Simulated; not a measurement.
Timings for B6H2: BLYP, CCSD(T) and more

B6H2 has 8 atoms, and is taken here as neutral and with spin multiplicity 1. A run at the CCSD(T)/def2-TZVPP level (214 basis functions) finished in 40 s, on 4 threads of an Arm Neoverse V2, building on an earlier run.

Neighbour distances: B–B 1.56 to 1.76 Å, B–H 1.19 Å. Single points, run with an electronic-structure code. Settings: no search from other starts; started from an earlier run. Each one ran with 4 threads of an Arm Neoverse V2.

Method      Basis                       Energy (hartree)  Correlation energy (hartree)  HOMO–LUMO gap (eV)  Wall time  Notes
BLYP-D4     def2-TZVP (198 functions)   −150.10801        –                             0.96                1.5 s
revPBE-D4   def2-TZVP (198 functions)   −150.15485        –                             0.90                1.4 s
B97M-V      def2-TZVP (198 functions)   −150.25956        –                             1.31                5.0 s
r²SCAN-D4   def2-TZVP (198 functions)   −150.06844        –                             1.18                2.7 s
HF          def2-TZVP (198 functions)   −149.10728        –                             7.97                0.90 s
HSE06-D4    def2-TZVP (198 functions)   −149.94554        –                             1.87                1.9 s
PBE0-D4     def2-TZVP (198 functions)   −149.95654        –                             2.63                1.8 s
r²SCANh-D4  def2-TZVP (198 functions)   −150.06301        –                             1.83                3.0 s
PBE-QIDH    def2-TZVP (198 functions)   −149.91052        –                             –                   3.1 s      6 frozen orbitals
MP2         def2-TZVP (198 functions)   −149.66791        −0.56063                      –                   2.0 s      6 frozen orbitals
RPA@PBE     def2-TZVP (198 functions)   −150.02681        −0.96115                      –                   3.3 s      6 frozen orbitals
CCSD(T)     def2-TZVPP (214 functions)  −149.73951        −0.63195                      –                   40 s       6 frozen orbitals

No ratio to BLYP-D4/def2-TZVP is drawn for the higher levels, because of different settings or a start from an earlier run.

The CCSD(T)/def2-TZVPP run was launched with:
    dft run in.yaml --threads 4 --pin off --events-out ev --progress --plain --max-ram 3916MiB

Each time is the wall time of a single run on a host shared with other jobs, which makes it rough. The times of the program are those of a development build of December 2026. The results hold for the settings shown, and need not be converged.
